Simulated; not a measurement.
# How long does r²SCAN take for MgIr2Sn?

The system is a crystal of composition MgIr2Sn. A relaxation of cell and atoms at the r²SCAN level (4 atoms, 12×12×12 k mesh) needed 1.9 min, on 1 thread of an Arm Neoverse V1.

Starting cell: 4 atoms, space group Fm-3m, edges of 4.504 Å, angles of 60°, 16.15 Å³ per atom. Relaxations of cell and atoms, run with an electronic-structure code. Settings: a 12×12×12 k mesh; no spin polarisation.

| Method | Basis | Relaxed volume (Å³/atom) | Gap (eV) | Wall time | Hardware |
| --- | --- | --- | --- | --- | --- |
| PBE | PAW, 420 eV | 16.12 | none | 34 s | 1 thread, Intel Xeon Platinum 8375C (Ice Lake) |
| r²SCAN | PAW, 500 eV | 15.69 | none | 1.9 min | 1 thread, Arm Neoverse V1 |

No cost ratio is given, since the runs differ in hardware and settings.

The r²SCAN run was launched with `dft run input.yaml --threads 1 --pin off --max-ram 2560MiB --backend cpu --events-out ev --progress --plain --runs-dir out`.

Times are wall-clock times, each measured once on a host shared with other jobs, which makes it rough. The program was a development build of December 2026, and later builds may differ in speed. Results belong to these settings; their convergence is not shown here.
